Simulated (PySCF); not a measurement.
# How long does PBE0 take for C2F2NSe?

C2F2NSe (SMILES N#CC(F)(F)[Se-]) has 6 atoms, and is taken here with a charge of −1 and with spin multiplicity 1. A TDDFT calculation at the PBE0/def2-SVPD level (147 basis functions) finished in 17 s in PySCF, on 1 thread of an Arm Neoverse V1. Every run below took under a minute.

Neighbour distances: C–Se 1.93 Å, C–F 1.37 Å, C–N 1.15 Å, C–C 1.45 Å. TDDFT calculations with polarisability, run with PySCF 2.14.0 (with in-house routines). Settings: density fitting. Each one ran with 1 thread of an Arm Neoverse V1.

| Method | Basis | Lowest singlet excitation (eV) | HOMO–LUMO gap (eV) | Wall time | Notes |
| --- | --- | --- | --- | --- | --- |
| PW91 | def2-TZVP (203 functions) | 3.38 | 3.32 | 26 s | 1 singlet; Tamm–Dancoff |
| PBE0 | def2-SVPD (147 functions) | 4.01 | 5.19 | 17 s | 6 singlets and 2 triplets |

No cost ratio is given, since the runs differ in settings.

Times are wall-clock times, each measured once on a host shared with other jobs, which makes it rough. The results hold for the settings shown, and need not be converged.
